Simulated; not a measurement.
# Timings for C6H6OS2: r²SCAN, CCSD(T) and more

C6H6OS2 (SMILES CC(=S)C1=CC(=O)CS1) has 15 atoms, and is taken here as neutral and with spin multiplicity 1. A run at the CCSD(T)/def2-SVP level (164 basis functions) finished in 19 s, on 4 threads of an Intel Xeon 6975P-C (Granite Rapids).

Neighbour distances: C–S 1.64 to 1.83 Å, C–O 1.21 Å, C–C 1.36 to 1.54 Å, C–H 1.09 to 1.10 Å. Single points, run with an electronic-structure code. Each one ran with 4 threads of an Intel Xeon 6975P-C (Granite Rapids).

| Method | Basis | Energy (hartree) | Correlation energy (hartree) | Wall time | Notes |
| --- | --- | --- | --- | --- | --- |
| MP2 | def2-TZVPP (385 functions) | −1102.26072 | −1.53276 | 17 s | 17 frozen orbitals |
| CCSD(T) | def2-SVP (164 functions) | −1101.45124 | −1.34762 | 19 s | 17 frozen orbitals |

No cost ratio is given, since the runs differ in settings.

Another geometry was used too. Neighbour distances: C–S 1.63 to 1.81 Å, C–O 1.21 Å, C–C 1.36 to 1.53 Å, C–H 1.07 to 1.09 Å. Single point, run with an electronic-structure code. Settings: def2-SVP (164 functions); no search from other starts. r²SCAN-D4 took 1.6 s on 4 threads of an Intel Xeon 6975P-C (Granite Rapids). Result: energy −1103.13829 hartree.

The CCSD(T)/def2-SVP run was launched with `dft run input.yaml --threads 4 --pin off --max-ram 7830MiB --events-out events.jsonl --progress --plain --runs-dir runs`.

Each time is the wall time of a single run on a host shared with other jobs, which makes it rough. The times of the program are those of a development build of December 2026. Unless noted, its times include a search for a lower state from other starts. Results belong to these settings; their convergence is not shown here.
